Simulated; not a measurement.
CH8BFNSi: results and run times by method

CH8BFNSi (SMILES CB(F)[NH2+][SiH3]) has 13 atoms, and is taken here with a charge of +1 and with spin multiplicity 1. A run at the CCSD(T)/def2-SVP level (114 basis functions) took 19 s, on 2 threads of an AMD EPYC 7R43 (Zen 3). Every run below took under a minute.

Neighbour distances include: Si–N 1.93 Å, B–F 1.31 Å, B–N 1.55 Å, B–C 1.54 Å. Single points, computed with an electronic-structure code. Each one ran with 2 threads of an AMD EPYC 7R43 (Zen 3).

Method   Basis                       Energy (hartree)  Correlation energy (hartree)  HOMO–LUMO gap (eV)  Wall time  Notes
PBE0     def2-SVPD (171 functions)   −511.09937        –                             9.32                8.7 s      also forces
MP2      def2-TZVPP (278 functions)  −510.87843        −0.85276                      –                   10 s       9 frozen orbitals
CCSD(T)  def2-SVP (114 functions)    −510.41259        −0.75253                      –                   19 s       9 frozen orbitals

No ratio to PBE0/def2-SVPD is drawn for MP2/def2-TZVPP or CCSD(T)/def2-SVP, since the runs differ in settings.

Another geometry was used too. Neighbour distances include: Si–N 1.93 Å, B–F 1.30 Å, B–N 1.53 Å, B–C 1.55 Å. Single point, run with an electronic-structure code. Settings: def2-SVP (114 functions); no search from other starts. r²SCAN-D4 took 3.3 s on 2 threads of an AMD EPYC 7R43 (Zen 3). Result: energy −511.30576 hartree, HOMO–LUMO gap 7.58 eV.

The CCSD(T)/def2-SVP run was launched with:
    dft run input.yaml --threads 2 --pin off --max-ram 4350MiB --events-out events.jsonl --progress --plain --runs-dir runs

Each time is the wall time of a single run on a shared host, where other jobs can slow it. The program was a development build of December 2026, and later builds may differ in speed. Unless noted, its times include a search for a lower state from other starts. Results belong to these settings; their convergence is not shown here.
